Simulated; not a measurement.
# What PBE and r²SCAN cost for WB2

The system is a crystal of composition WB2. A relaxation of cell and atoms at the r²SCAN level (12 atoms, 11×11×3 k mesh) finished in 12 s, on 4 threads of an AMD EPYC 9R45 (Zen 5). Every run below took under a minute.

Starting cell: 12 atoms, space group P6_3/mmc, edges of 2.983, 2.983 and 13.879 Å, angles of 90°, 90° and 120°, 8.91 Å³ per atom. Relaxations of cell and atoms, run with an electronic-structure code. Settings: no spin polarisation.

| Method | Basis | k mesh | Relaxed volume (Å³/atom) | Gap (eV) | Wall time | Hardware |
| --- | --- | --- | --- | --- | --- | --- |
| PBE | PAW, 420 eV | 9×9×2 | 9.24 | none | 14 s | 2 threads, Arm Neoverse V2 |
| PBEsol | PAW, 420 eV | 6×6×2 | 9.05 | none | 9.0 s | 4 threads, Arm Neoverse V1 |
| r²SCAN | PAW (an earlier set), 500 eV | 11×11×3 | 9.14 | none | 12 s | 4 threads, AMD EPYC 9R45 (Zen 5) |

No ratio to PBE is drawn for r²SCAN, since the runs differ in hardware and settings.

The r²SCAN run was launched with `dft run input.yaml --threads 4 --pin off --max-ram 10240MiB --backend cpu --events-out ev --progress --plain --runs-dir out`.

Times are wall-clock times, each measured once on a shared host, where other jobs can slow it. The times of the program are those of a development build of December 2026. The results hold for the settings shown, and need not be converged.
